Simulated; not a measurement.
# The cost of calculations on C2H6BBrO

C2H6BBrO has 11 atoms, and is taken here as neutral and with spin multiplicity 1. A run at the CCSD(T)/def2-TZVPP level (256 basis functions) finished in 1.8 min, on 4 threads of an Intel Xeon 6975P-C (Granite Rapids). Every run below took under five minutes.

Neighbour distances include: C–Br 2.29 Å, B–Br 2.17 Å, C–O 1.30 to 1.43 Å, B–C 1.55 Å. Single points, run with an electronic-structure code. Each one ran with 4 threads of an Intel Xeon 6975P-C (Granite Rapids).

| Method | Basis | Energy (hartree) | Correlation energy (hartree) | HOMO–LUMO gap (eV) | Dipole (D) | Wall time | Notes |
| --- | --- | --- | --- | --- | --- | --- | --- |
| LDA | def2-TZVPP (256 functions) | −2748.96821 | – | 3.81 | – | 1.2 s |  |
| revPBE-D4 | def2-TZVPP (256 functions) | −2753.84996 | – | 3.98 | – | 1.2 s |  |
| B97M-V | def2-TZVPP (256 functions) | −2753.62375 | – | 4.55 | – | 6.0 s |  |
| r²SCAN-D4 | def2-TZVPP (256 functions) | −2753.98328 | – | 4.43 | 4.41 | 2.5 s | also forces |
| BHLYP-D4 | def2-TZVPP (256 functions) | −2753.99564 | – | 8.35 | – | 2.0 s |  |
| HSE06-D4 | def2-TZVPP (256 functions) | −2753.58707 | – | 5.39 | – | 2.1 s |  |
| PBE0-D4 | def2-TZVPP (256 functions) | −2753.59300 | – | 6.17 | – | 1.9 s |  |
| PBE-QIDH | def2-TZVPP (256 functions) | −2753.24889 | – | – | – | 3.7 s | 13 frozen orbitals |
| MP2 | def2-TZVPD (262 functions) | −2752.18575 | −0.95427 | – | – | 5.5 s | 13 frozen orbitals |
| RPA@PBE | def2-TZVPP (256 functions) | −2752.72133 | −1.55409 | – | – | 3.4 s | 13 frozen orbitals |
| CCSD(T) | def2-TZVPP (256 functions) | −2752.27359 | −1.04129 | – | – | 1.8 min | 13 frozen orbitals |

At the same numerical settings on the same kind of machine, PBE-QIDH/def2-TZVPP took about 3.1 times as long as LDA/def2-TZVPP, RPA@PBE/def2-TZVPP about 2.8 times and CCSD(T)/def2-TZVPP about 89 times. No ratio to LDA/def2-TZVPP is drawn for r²SCAN-D4/def2-TZVPP or MP2/def2-TZVPD, since the runs differ in settings.

The CCSD(T)/def2-TZVPP run was launched with `dft run in.yaml --threads 4 --pin off --events-out ev --progress --plain --max-ram 10444MiB`.

Times are wall-clock times, each measured once on a shared host, where other jobs can slow it. The times of the program are those of a development build of December 2026. Unless noted, its times include a search for a lower state from other starts. The results hold for the settings shown, and need not be converged.
